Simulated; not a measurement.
SnPH7S at 11 levels of theory: results, times and hardware

SnPH7S has 10 atoms, and is taken here as neutral and with spin multiplicity 1. A run at the CCSD(T)/def2-TZVPP level (232 basis functions) took 62 s, on 3 threads of an Intel Xeon at 2.3 GHz. Every run below took under five minutes.

Neighbour distances: Sn–S 2.41 Å, Sn–H 1.70 to 1.71 Å, S–H 1.34 Å, P–H 1.42 Å. No bond of normal length joins SnH4S and PH3, which come within 3.56 Å. The geometry need not be a minimum. Single points, computed with an electronic-structure code. Settings: core potential. Each one ran with 3 threads of an Intel Xeon at 2.3 GHz.

Method     Basis                       Energy (hartree)  Correlation energy (hartree)  HOMO–LUMO gap (eV)  Wall time  Notes
BLYP-D4    def2-TZVPP (232 functions)  −958.00171        –                             –                   2.8 s
PBE-D4     def2-TZVPP (232 functions)  −957.71816        –                             –                   2.5 s
B97M-V     def2-TZVPP (232 functions)  −957.88295        –                             –                   9.5 s
r²SCAN-D4  def2-TZVPP (232 functions)  −958.08623        –                             –                   4.1 s
B3LYP-D4   def2-TZVPP (232 functions)  −958.19724        –                             –                   3.7 s
PBE0-D4    def2-TZVPP (232 functions)  −957.79849        –                             6.65                4.0 s
ωB97M-V    def2-TZVPP (232 functions)  −957.94460        –                             –                   9.1 s
B2PLYP     def2-TZVPP (232 functions)  −957.59006        –                             –                   7.5 s      14 frozen orbitals
MP2        def2-QZVPP (432 functions)  −956.66934        −0.93538                      –                   24 s       14 frozen orbitals
RPA@PBE    def2-TZVPP (232 functions)  −956.82824        −1.17100                      –                   7.0 s      14 frozen orbitals
CCSD(T)    def2-TZVPP (232 functions)  −956.48532        −0.77489                      –                   62 s       14 frozen orbitals

No ratio to PBE-D4/def2-TZVPP is drawn for the higher levels, because of different settings or possibly different loads on the hosts.

The CCSD(T)/def2-TZVPP run was launched with:
    dft run in.yaml --threads 3 --pin off --events-out ev --progress --plain --max-ram 6092MiB

Times are wall-clock times, each measured once on a host shared with other jobs, which makes it rough. The times of the program are those of a development build of December 2026. Unless noted, its times include a search for a lower state from other starts. The results hold for the settings shown, and need not be converged.
